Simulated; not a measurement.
# Timings for ZnHF: SVWN5, full CI and more

ZnHF (SMILES [F][ZnH]) has 3 atoms, and is taken here as neutral and with spin multiplicity 3, which need not be its ground state. A run at the full CI/STO-3G level (24 basis functions) needed 3.7 min, on 1 thread of an Arm Neoverse V2.

Neighbour distances: Zn–F 1.67 Å, Zn–H 1.45 Å. Single points, run with an electronic-structure code. Settings: STO-3G (24 functions); unrestricted. Each one ran with 1 thread of an Arm Neoverse V2.

| Method | Energy (hartree) | Correlation energy (hartree) | Wall time | Notes |
| --- | --- | --- | --- | --- |
| SVWN5 | −1853.87094 | – | 39 s |  |
| revPBE | −1857.45969 | – | 78 s |  |
| HF | −1855.96253 | – | 3.3 s |  |
| B3LYP | −1857.61863 | – | 97 s |  |
| PBE0 | −1857.33470 | – | 97 s |  |
| MP2 | −1856.02671 | −0.06418 | 4.5 s | 6 frozen orbitals |
| CCSD(T) | −1856.07981 | −0.11729 | 5.4 s | 6 frozen orbitals |
| full CI | −1856.08592 | – | 3.7 min | 6 frozen orbitals |

No ratio to SVWN5 is drawn for the higher levels, because of different settings or searches for a lower state. ⟨S²⟩ of the unrestricted determinant reaches 2.38, against 2.00 for a pure spin state. MP2 gives 55 % of the correlation energy of CCSD(T).

The full CI run was launched with `dft run job.yaml --threads 1 --pin off --max-ram 2610MiB --events-out events.jsonl --progress --plain --runs-dir runs`.

Each time is the wall time of a single run on a host shared with other jobs, which makes it rough. The times of the program are those of a development build of December 2026. Unless noted, its times include a search for a lower state from other starts. The results hold for the settings shown, and need not be converged.
